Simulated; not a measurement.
# How long does RPA@r²SCAN take for KH?

KH has 2 atoms, and is taken here with a charge of −1 and with spin multiplicity 2. A run at the RPA@r²SCAN/def2-SVPD level (35 basis functions) took 13 s, on 2 threads of an AMD EPYC 7R13 (Zen 3).

Neighbour distances: K–H 2.26 Å. Single points, computed with an electronic-structure code. Settings: unrestricted. Hardware for each run: 2 threads of an AMD EPYC 7R13 (Zen 3).

| Method | Basis | Energy (hartree) | Correlation energy (hartree) | Wall time | Notes |
| --- | --- | --- | --- | --- | --- |
| B97M-V | def2-TZVPP (47 functions) | −600.33381 | – | 5.5 s |  |
| RPA@r²SCAN | def2-SVPD (35 functions) | −599.74883 | −0.13924 | 13 s | 5 frozen orbitals |

No cost ratio is given, since the runs differ in settings. A busy host probably lengthened the run of RPA@r²SCAN/def2-SVPD.

The RPA@r²SCAN/def2-SVPD run was launched with `dft run in.yaml --threads 2 --pin off --events-out ev --progress --plain --max-ram 32768MiB --backend cpu`.

Times are wall-clock times, each measured once on a host shared with other jobs, which makes it rough. The program was a development build of December 2026, and later builds may differ in speed. Unless noted, its times include a search for a lower state from other starts. The results hold for the settings shown, and need not be converged.
